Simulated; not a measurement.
# Timings for GeHS: PBE, CCSDT(Q) and more

GeHS has 3 atoms, and is taken here as neutral and with spin multiplicity 4, which need not be its ground state. A run at the CCSDT(Q)/cc-pVTZ level (91 basis functions) took 12 s, on one NVIDIA H100 GPU and 2 threads of an AMD EPYC 7R13 (Zen 3). Every run below took under a minute.

Neighbour distances: Ge–S 2.05 Å, Ge–H 1.58 Å. Single points, run with an electronic-structure code. Settings: cc-pVTZ (91 functions); unrestricted.

| Method | Energy (hartree) | Correlation energy (hartree) | Wall time | Hardware | Notes |
| --- | --- | --- | --- | --- | --- |
| LDA | −2471.17750 | – | 4.4 s | 1 thread, AMD EPYC 7R13 (Zen 3) |  |
| PBE | −2475.23674 | – | 9.0 s | 1 thread, AMD EPYC 7R13 (Zen 3) |  |
| r²SCAN | −2475.69161 | – | 37 s | 1 thread, AMD EPYC 7R13 (Zen 3) |  |
| HF | −2473.45786 | – | 5.5 s | 1 thread, AMD EPYC 7R13 (Zen 3) |  |
| B3LYP | −2475.78764 | – | 9.5 s | 1 thread, AMD EPYC 7R13 (Zen 3) |  |
| PBE0 | −2475.32590 | – | 9.5 s | 1 thread, AMD EPYC 7R13 (Zen 3) |  |
| ωB97M-V | −2475.58365 | – | 51 s | 1 thread, AMD EPYC 7R13 (Zen 3) |  |
| B2PLYP | −2475.18345 | – | 15 s | 1 thread, AMD EPYC 7R13 (Zen 3) | 19 frozen orbitals |
| RPA@PBE | −2473.84632 | −0.42649 | 12 s | 1 thread, AMD EPYC 7R13 (Zen 3) | 19 frozen orbitals |
| CCSD(T) | −2473.71671 | −0.25885 | 21 s | 1 thread, AMD EPYC 7R13 (Zen 3) | 19 frozen orbitals |
| CCSDT(Q) | −2473.71867 | −0.26081 | 12 s | 1 × NVIDIA H100 + 2 threads, AMD EPYC 7R13 (Zen 3) | 19 frozen orbitals |

No ratio to PBE is drawn for the higher levels, because of different hardware or searches for a lower state. CCSDT(Q) lies 1.96 millihartree below CCSD(T).

The CCSDT(Q) run was launched with `dft run in.yaml --threads 2 --pin off --events-out ev --progress --plain --max-ram 24576MiB --backend cuda --devices 0, --max-vram 18GiB`.

Times are wall-clock times, each measured once on a host shared with other jobs, which makes it rough. Other jobs may have used the GPU too. The program was a development build of December 2026, and later builds may differ in speed. Unless noted, its times include a search for a lower state from other starts. Results belong to these settings; their convergence is not shown here.
